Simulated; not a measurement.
# K3ZrO3: results and run times by method

The system is a crystal of composition K3ZrO3. A run at the r²SCAN level (7 atoms, 10×10×10 k mesh) finished in 55 s, on 1 thread of an Intel Xeon 6975P-C (Granite Rapids). Every run below took under five minutes.

Starting cell: 7 atoms, space group I4mm, edges of 7.900 Å, angles of 146.8°, 146.8° and 47.7°, 21.09 Å³ per atom. Relaxation of cell and atoms, computed with an electronic-structure code. Settings: plane waves to 420 eV with PAW; a 6×6×6 k mesh; no spin polarisation. PBE took 2.1 min on 1 thread of an Intel Xeon 6975P-C (Granite Rapids). Result: relaxed volume 25.43 Å³/atom, no gap.

Another cell: 7 atoms, space group I4mm, edges of 10.000 Å, angles of 154.9°, 154.9° and 35.8°, 25.65 Å³ per atom. Single point with forces and stress, computed with an electronic-structure code. Settings: plane waves to 500 eV with PAW; a 10×10×10 k mesh; no spin polarisation. r²SCAN took 55 s on 1 thread of an Intel Xeon 6975P-C (Granite Rapids). Result: no gap, pressure −1.2 GPa, largest force 0.127 eV/Å.

The r²SCAN run was launched with `dft run input.yaml --threads 1 --pin off --max-ram 2560MiB --backend cpu --events-out ev --progress --plain --runs-dir out`.

Each time is the wall time of a single run on a host shared with other jobs, which makes it rough. The times of the program are those of a development build of December 2026. Results belong to these settings; their convergence is not shown here.
